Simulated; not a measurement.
# How long does CCSD(T) take for Si2H2I?

Si2H2I (SMILES [SiH2]=[Si-]I) has 5 atoms, and is taken here with a charge of −1 and with spin multiplicity 1. A run at the CCSD(T)/def2-SVPD level (99 basis functions) needed 30 s, on 1 thread of an Intel Xeon at 2.5 GHz (Skylake/Cascade Lake).

Neighbour distances: Si–I 2.73 Å, Si–Si 2.23 Å, Si–H 1.51 to 1.52 Å. Single points, run with an electronic-structure code. Settings: core potential. Each one ran with 1 thread of an Intel Xeon at 2.5 GHz (Skylake/Cascade Lake).

| Method | Basis | Energy (hartree) | Correlation energy (hartree) | HOMO–LUMO gap (eV) | Wall time | Notes |
| --- | --- | --- | --- | --- | --- | --- |
| PBE0 | def2-TZVPD (163 functions) | −877.72748 | – | 3.66 | 19 s | also forces |
| MP2 | def2-TZVPPD (189 functions) | −876.46631 | −0.74281 | – | 24 s | 14 frozen orbitals |
| CCSD(T) | def2-SVPD (99 functions) | −875.90594 | −0.38853 | – | 30 s | 14 frozen orbitals |

No ratio to PBE0/def2-TZVPD is drawn for MP2/def2-TZVPPD or CCSD(T)/def2-SVPD, since the runs differ in settings.

Another geometry was used too. Neighbour distances: Si–I 2.86 Å, Si–Si 2.16 Å, Si–H 1.49 to 1.53 Å. Single point, computed with an electronic-structure code. Settings: def2-SVPD (99 functions); no search from other starts; core potential. r²SCAN-D4 took 9.7 s on 1 thread of an Intel Xeon at 2.5 GHz (Skylake/Cascade Lake). Result: energy −877.81183 hartree.

A busy host probably lengthened the run of r²SCAN-D4.

The CCSD(T)/def2-SVPD run was launched with `dft run input.yaml --threads 1 --pin off --max-ram 2610MiB --events-out events.jsonl --progress --plain --runs-dir runs`.

Times are wall-clock times, each measured once on a shared host, where other jobs can slow it. The program was a development build of December 2026, and later builds may differ in speed. Unless noted, its times include a search for a lower state from other starts. Results belong to these settings; their convergence is not shown here.
